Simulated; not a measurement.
# The cost of calculations on CH4GeN

CH4GeN has 7 atoms, and is taken here with a charge of +1 and with spin multiplicity 1. A run at the CCSD(T)/def2-TZVPP level (166 basis functions) took 28 s, on 2 threads of an Arm Neoverse V2. Every run below took under a minute.

Neighbour distances: Ge–C 2.03 Å, C–N 1.14 Å, Ge–H 1.52 Å, N–H 1.01 Å. Single points, run with an electronic-structure code. Settings: def2-TZVPP (166 functions). Hardware for each run: 2 threads of an Arm Neoverse V2.

| Method | Energy (hartree) | Correlation energy (hartree) | HOMO–LUMO gap (eV) | Wall time | Notes |
| --- | --- | --- | --- | --- | --- |
| PBE-D4 | −2171.55604 | – | – | 1.2 s |  |
| r²SCAN-D4 | −2171.92312 | – | – | 2.5 s |  |
| B3LYP-D4 | −2172.04611 | – | – | 1.8 s |  |
| PBE0-D4 | −2171.61370 | – | 8.64 | 1.6 s |  |
| ωB97M-V | −2171.83420 | – | – | 6.0 s |  |
| CCSD(T) | −2170.40624 | −0.63139 | – | 28 s | 11 frozen orbitals |

At the same numerical settings on the same kind of machine, r²SCAN-D4 took about 2.1 times as long as PBE-D4, ωB97M-V about 5.0 times and CCSD(T) about 23 times.

The CCSD(T) run was launched with `dft run in.yaml --threads 2 --pin off --events-out ev --progress --plain --max-ram 4352MiB`.

Times are wall-clock times, each measured once on a shared host, where other jobs can slow it. The times of the program are those of a development build of December 2026. Unless noted, its times include a search for a lower state from other starts. The results hold for the settings shown, and need not be converged.
